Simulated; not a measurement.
# Mg4Te3O at 2 levels of theory: results, times and hardware

The system is a crystal of composition Mg4Te3O. A run at the r²SCAN level (8 atoms, 4×4×4 k mesh) needed 20 s, on 2 threads of an Arm Neoverse N1. Every run below took under a minute.

Cell: 8 atoms, space group P-43m, edges of 5.949 Å, angles of 90°, 26.32 Å³ per atom. Single points with forces and stress, run with an electronic-structure code. Settings: a 4×4×4 k mesh; no spin polarisation. Each one ran with 2 threads of an Arm Neoverse N1.
- PBE (plane waves to 420 eV with PAW; also bands on a path): 12 s; gap 0.20 eV, pressure 0.9 GPa
- r²SCAN (plane waves to 500 eV with PAW): 20 s; gap 0.65 eV, pressure 0.0 GPa

No cost ratio is given, since the runs differ in settings.

The r²SCAN run was launched with `dft run input.yaml --threads 2 --pin off --max-ram 3686MiB --backend cpu --events-out ev --progress --plain --runs-dir out`.

Times are wall-clock times, each measured once on a shared host, where other jobs can slow it. The program was a development build of December 2026, and later builds may differ in speed. Gaps are read on the k mesh, which can miss the band edges. The results hold for the settings shown, and need not be converged.
